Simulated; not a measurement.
# What PBE and r²SCAN cost for CdZn3

The system is a crystal of composition CdZn3. A relaxation of cell and atoms at the r²SCAN level (4 atoms, 16×16×16 k mesh) took 8.6 min, on 1 thread of an Arm Neoverse V2. Every run below took under ten minutes.

Starting cell: 4 atoms, space group I4/mmm, edges of 4.924 Å, angles of 131.7°, 131.7° and 70.7°, 16.30 Å³ per atom. Relaxations of cell and atoms, computed with an electronic-structure code. Settings: a 16×16×16 k mesh; no spin polarisation.

| Method | Basis | Relaxed volume (Å³/atom) | Gap (eV) | Wall time | Hardware |
| --- | --- | --- | --- | --- | --- |
| PBE | PAW, 420 eV | 17.23 | none | 5.0 min | 1 thread, Intel Xeon Platinum 8488C (Sapphire Rapids) |
| r²SCAN | PAW, 500 eV | 16.28 | none | 8.6 min | 1 thread, Arm Neoverse V2 |

No ratio is drawn from the two times, since the runs differ in hardware and settings.

The r²SCAN run was launched with `dft run input.yaml --threads 1 --pin off --max-ram 3072MiB --backend cpu --events-out ev --progress --plain --runs-dir out`.

Each time is the wall time of a single run on a host shared with other jobs, which makes it rough. The times of the program are those of a development build of December 2026. The results hold for the settings shown, and need not be converged.
